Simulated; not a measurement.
# How long does CCSD(T) take for C3H9AlSi?

C3H9AlSi (SMILES C[Si]1([AlH2])CC1) has 14 atoms, and is taken here as neutral and with spin multiplicity 1. A run at the CCSD(T)/def2-TZVPP level (303 basis functions) finished in 16 min, on 4 threads of an Arm Neoverse V1.

Neighbour distances include: Al–Si 2.40 Å, Si–C 1.88 to 1.89 Å, C–C 1.51 Å, Al–H 1.59 Å. Single points, computed with an electronic-structure code. Each run used 4 threads of an Arm Neoverse V1.

| Method | Basis | Energy (hartree) | Correlation energy (hartree) | HOMO–LUMO gap (eV) | Dipole (D) | Wall time | Notes |
| --- | --- | --- | --- | --- | --- | --- | --- |
| PBE-D4 | def2-TZVPP (303 functions) | −651.23054 | – | 2.89 | 1.14 | 3.8 s | also forces |
| r²SCAN-D4 | def2-TZVPP (303 functions) | −651.55242 | – | 3.28 | 1.11 | 7.0 s | also forces |
| PBE0-D4 | def2-TZVPP (303 functions) | −651.30335 | – | 4.58 | – | 4.6 s |  |
| ωB97M-V | def2-TZVPP (303 functions) | −651.56254 | – | 8.23 | 0.88 | 18 s | also forces |
| ωB97X-V | def2-TZVPP (303 functions) | −651.55935 | – | 8.61 | – | 12 s |  |
| B2PLYP | def2-TZVPP (303 functions) | −651.31966 | – | – | – | 8.5 s | 13 frozen orbitals |
| MP2 | def2-QZVPP (581 functions) | −650.50072 | −0.77141 | – | – | 38 s | 13 frozen orbitals |
| CCSD(T) | def2-TZVPP (303 functions) | −650.52510 | −0.81699 | – | – | 16 min | 13 frozen orbitals |

On like hardware and at like settings, r²SCAN-D4/def2-TZVPP took about 1.9 times as long as PBE-D4/def2-TZVPP, and ωB97M-V/def2-TZVPP about 4.7 times. No ratio to PBE-D4/def2-TZVPP is drawn for the other higher levels, since the runs differ in settings.

The CCSD(T)/def2-TZVPP run was launched with `dft run in.yaml --threads 4 --pin off --events-out ev --progress --plain --max-ram 10444MiB`.

Times are wall-clock times, each measured once on a host shared with other jobs, which makes it rough. The times of the program are those of a development build of December 2026. Unless noted, its times include a search for a lower state from other starts. Results belong to these settings; their convergence is not shown here.
